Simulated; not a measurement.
# What r²SCAN and HSE06 cost for Cd6Se3S3

The system is an interface cell of composition Cd6Se3S3. A run at the HSE06 level (12 atoms, 4×4×1 k mesh) took 2.0 min, on 7 threads of an Arm Neoverse V2. Every run below took under five minutes.

Cell: 12 atoms, edges of 4.124, 4.124 and 21.005 Å, angles of 90°, 90° and 120°. Single points with forces, populations and analysis of states, computed with an electronic-structure code. Settings: a 4×4×1 k mesh; no spin polarisation. Hardware for each run: 7 threads of an Arm Neoverse V2.
- r²SCAN (plane waves to 500 eV with PAW): 11 s; gap 1.09 eV, largest force 0.050 eV/Å
- HSE06 (plane waves to 420 eV with PAW): 2.0 min; gap 1.58 eV, largest force 0.038 eV/Å

No ratio is drawn from the two times, since the runs differ in settings.

The HSE06 run was launched with `dft run in.yaml --threads 7 --pin off --max-ram 13300MiB --runs-dir r --events-out ev --progress --plain`.

Times are wall-clock times, each measured once on a shared host, where other jobs can slow it. The times of the program are those of a development build of December 2026. Gaps lie between the cell's highest filled and lowest empty level on the k mesh. The results hold for the settings shown, and need not be converged.
